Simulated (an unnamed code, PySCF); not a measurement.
# C4H7BN2O2: results and run times by method

C4H7BN2O2 (SMILES OB(O)Cn1ccnc1) has 16 atoms, and is taken here as neutral and with spin multiplicity 1. A run at the CCSD(T)/def2-SVP level (161 basis functions) finished in 51 s in the unnamed code, on 4 threads of an Arm Neoverse V2.

Neighbour distances include: B–O 1.34 to 1.36 Å, C–N 1.31 to 1.44 Å, C–C 1.37 Å, B–C 1.62 Å. NMR calculations with field gradients, run with PySCF 2.14.0 (with in-house routines). Settings: pcSseg-1 (188 functions); density fitting. Hardware for each run: 1 thread of an Intel Xeon Platinum 8581C (Emerald Rapids).

| Method | Mean C shielding (ppm) | Mean H shielding (ppm) | HOMO–LUMO gap (eV) | Notes |
| --- | --- | --- | --- | --- |
| OLYP | 80.3 | 26.61 | 4.65 | also a triplet excitation |
| PBE0 | 78.1 | 26.50 | 6.92 | also fields on a grid |

Another geometry was used too. Neighbour distances include: C–N 1.32 to 1.46 Å, B–O 1.36 Å, C–C 1.38 Å, B–C 1.59 Å. Single points, computed with the unnamed code. Hardware for each run: 4 threads of an Arm Neoverse V2.

| Method | Basis | Energy (hartree) | Correlation energy (hartree) | Wall time | Notes |
| --- | --- | --- | --- | --- | --- |
| MP2 | def2-TZVPP (377 functions) | −440.75995 | −1.62043 | 9.9 s | 9 frozen orbitals |
| CCSD(T) | def2-SVP (161 functions) | −440.03636 | −1.40076 | 51 s | 9 frozen orbitals |

No ratio is drawn from the two times, since the runs differ in settings.

Another geometry was used too. Neighbour distances include: C–N 1.31 to 1.44 Å, B–O 1.34 to 1.35 Å, C–C 1.37 Å, B–C 1.62 Å. Single point, computed with the unnamed code. Settings: def2-SVP (161 functions); no search from other starts. r²SCAN-D4 took 1.9 s on 4 threads of an Arm Neoverse V2. Result: energy −440.98695 hartree.

The CCSD(T)/def2-SVP run was launched with `dft run input.yaml --threads 4 --pin off --max-ram 7830MiB --events-out events.jsonl --progress --plain --runs-dir runs`.

Times are wall-clock times, each measured once on a host shared with other jobs, which makes it rough. The times of the unnamed code are those of a development build of December 2026. Unless noted, its times include a search for a lower state from other starts. Results belong to these settings; their convergence is not shown here.
